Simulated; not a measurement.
# What PBE and HSE06 cost for La35O54

The system is a supercell of composition La35O54 with a charge of −3 per cell. A run at the HSE06 level (89 atoms, 1×1×1 k mesh) took 19 s, on one NVIDIA H100 GPU and 4 threads of an AMD EPYC 7R13 (Zen 3), building on an earlier run. Every run below took under a minute.

Cell: 89 atoms, edges of 11.822, 11.822 and 12.376 Å, angles of 90°, 90° and 120°, 16.83 Å³ per atom. Single points with forces, computed with an electronic-structure code. Settings: a 1×1×1 k mesh; no spin polarisation. Hardware for each run: one NVIDIA H100 GPU and 4 threads of an AMD EPYC 7R13 (Zen 3).
- PBE (plane waves to 420 eV with PAW (an earlier set); started from an earlier run): 2.0 s; gap 3.77 eV, largest force 0.027 eV/Å
- r²SCAN (plane waves to 500 eV with PAW (an earlier set)): 3.0 s; gap 4.14 eV, largest force 0.067 eV/Å
- HSE06 (plane waves to 420 eV with PAW (an earlier set); started from an earlier run; also populations and analysis of states): 19 s; gap 5.21 eV, largest force 0.186 eV/Å

No ratio to PBE is drawn for r²SCAN or HSE06, since the runs differ in settings. The gap is 1.44 eV wider with HSE06 than with PBE.

Each time is the wall time of a single run on a host shared with other jobs, which makes it rough. Other jobs may have used the GPU too. The times of the program are those of a development build of December 2026. Gaps lie between the cell's highest filled and lowest empty level on the k mesh. Results belong to these settings; their convergence is not shown here.
